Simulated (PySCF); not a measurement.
# C3H3O2Ra: results and run times by method

C3H3O2Ra has 9 atoms, and is taken here with a charge of +1 and with spin multiplicity 1. A run at the TPSSh level (125 basis functions) needed 11 s in PySCF, on 2 threads of an Arm Neoverse V2, building on an earlier run.

Neighbour distances include: Ra–O 2.50 Å, Ra–C 3.52 Å, C–O 1.29 Å, C–C 1.41 Å. Single points with forces, computed with PySCF 2.14.0. Settings: Ra CRENBL with ECP78, O def2-SVP, C def2-SVP, H def2-SVP (125 functions); density fitting; started from an earlier run. Each one ran with 2 threads of an Arm Neoverse V2.
- BLYP: 6.6 s; energy −290.24365 hartree, HOMO–LUMO gap 2.87 eV
- HF: 3.2 s; energy −288.53403 hartree, HOMO–LUMO gap 8.74 eV
- TPSSh: 11 s; energy −290.36203 hartree, HOMO–LUMO gap 3.93 eV
- ωB97X: 8.2 s; energy −290.27409 hartree, HOMO–LUMO gap 8.55 eV

No ratio to BLYP is drawn for TPSSh or ωB97X, because of a start from an earlier run.

The TPSSh run was launched with `OMP_NUM_THREADS=2 python run.py`.

Each time is the wall time of a single run on a shared host, where other jobs can slow it. The results hold for the settings shown, and need not be converged.
